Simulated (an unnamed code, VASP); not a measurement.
# Li32H31: PBEsol and HSE06

The system is a supercell of composition Li32H31 with a charge of +1 per cell. A run at the HSE06 level (63 atoms, 1×1×1 shifted k mesh) needed 3.6 s in the unnamed code, on one NVIDIA GB200 GPU and 8 threads of an Arm Neoverse V2.

Cell: 63 atoms, edges of 7.960 Å, angles of 90°, 8.01 Å³ per atom. Single point with forces, populations and analysis of states, run with the unnamed code. Settings: plane waves to 420 eV with PAW; a 1×1×1 shifted k mesh; no spin polarisation; symmetry off. HSE06 took 3.6 s on one NVIDIA GB200 GPU and 8 threads of an Arm Neoverse V2. Result: largest force 0.047 eV/Å.

At one k point in this cell, the results of HSE06 may be off.

The cell is the same as above. Single point with forces and stress, run with VASP 6.6.1. Settings: plane waves to 650 eV with PAW (H, Li_sv); a 1×1×1 shifted k mesh; no spin polarisation; symmetry off. Result: largest force 0.028 eV/Å.

The HSE06 run was launched with `dft run in.yaml --threads 8 --pin off --max-ram 118750MiB --runs-dir r --events-out ev --progress --plain --backend cuda --devices 0, --max-vram 170GiB`.

Times are wall-clock times, each measured once on a host shared with other jobs, which makes it rough. Other jobs may have used the GPU too. The times of the unnamed code are those of a development build of December 2026. The 1×1×1 mesh is coarse, and a denser one would cost more. Results belong to these settings; their convergence is not shown here.
